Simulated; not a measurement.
# What PBE and CCSD(T) cost for WSi4

WSi4 has 5 atoms, and is taken here as neutral and with spin multiplicity 1. A run at the CCSD(T)/def2-TZVPP level (224 basis functions) finished in 96 s, on 4 threads of an Arm Neoverse V2, building on an earlier run. Every run below took under five minutes.

Neighbour distances: W–Si 2.32 to 2.77 Å, Si–Si 2.39 to 2.76 Å. Single points, run with an electronic-structure code. Settings: no search from other starts; core potential; started from an earlier run. Each run used 4 threads of an Arm Neoverse V2.

| Method | Basis | Energy (hartree) | Correlation energy (hartree) | HOMO–LUMO gap (eV) | Dipole (D) | Wall time | Notes |
| --- | --- | --- | --- | --- | --- | --- | --- |
| PBE-D4 | def2-TZVP (188 functions) | −1224.52301 | – | 1.39 | – | 2.0 s |  |
| r²SCAN-D4 | def2-TZVP (188 functions) | −1224.95639 | – | 1.62 | – | 5.5 s |  |
| B3LYP-D4 | def2-TZVP (188 functions) | −1225.11947 | – | 2.64 | – | 3.3 s |  |
| PBE0-D4 | def2-TZVP (188 functions) | −1224.54035 | – | 2.97 | 3.93 | 5.5 s | also forces |
| r²SCAN0-D4 | def2-TZVP (188 functions) | −1224.86290 | – | 3.09 | – | 6.5 s |  |
| MP2 | def2-TZVP (188 functions) | −1222.91594 | −0.95045 | – | – | 3.5 s | 20 frozen orbitals |
| RPA@PBE | def2-TZVP (188 functions) | −1223.19684 | −1.29932 | – | – | 5.0 s | 20 frozen orbitals |
| CCSD(T) | def2-TZVPP (224 functions) | −1222.98736 | −1.02035 | – | – | 96 s | 20 frozen orbitals |

No ratio to PBE-D4/def2-TZVP is drawn for the higher levels, because of different settings or a start from an earlier run.

The CCSD(T)/def2-TZVPP run was launched with `dft run in.yaml --threads 4 --pin off --events-out ev --progress --plain --max-ram 4787MiB`.

Each time is the wall time of a single run on a shared host, where other jobs can slow it. The program was a development build of December 2026, and later builds may differ in speed. Results belong to these settings; their convergence is not shown here.
